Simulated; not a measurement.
# Ca31S32 at 2 levels of theory: results, times and hardware

The system is a supercell of composition Ca31S32 with a charge of −1 per cell. A run at the HSE06 level (63 atoms, 1×1×1 shifted k mesh) took 40 s, on one NVIDIA GB200 GPU and 8 threads of an Arm Neoverse V2. Every run below took under a minute.

Cell: 63 atoms, edges of 11.266 Å, angles of 90°, 22.70 Å³ per atom. Single point with forces, populations and analysis of states, run with an electronic-structure code. Settings: plane waves to 420 eV with PAW; a 1×1×1 shifted k mesh; spin-polarised; symmetry off. HSE06 took 40 s on one NVIDIA GB200 GPU and 8 threads of an Arm Neoverse V2. Result: largest force 0.089 eV/Å.

At one k point in this cell, the results of HSE06 may be off.

Starting cell: 63 atoms, edges of 11.266 Å, angles of 90°, 22.70 Å³ per atom. Its atoms' positions may differ from those above. Relaxation of the atoms, computed with an electronic-structure code. Further output: populations. Settings: plane waves to 420 eV with PAW; a 1×1×1 shifted k mesh; spin-polarised; symmetry off. PBEsol took 4.3 s on one NVIDIA GB200 GPU and 8 threads of an Arm Neoverse V2. Result: no gap, net moment 1.00 μB.

The HSE06 run was launched with `dft run in.yaml --threads 8 --pin off --max-ram 118750MiB --runs-dir r --events-out ev --progress --plain --backend cuda --devices 0, --max-vram 170GiB`.

Each time is the wall time of a single run on a shared host, where other jobs can slow it. Other jobs may have used the GPU too. The times of the program are those of a development build of December 2026. With spin, its times can include a search for a lower state. The 1×1×1 mesh is coarse, and a denser one would cost more. The results hold for the settings shown, and need not be converged.
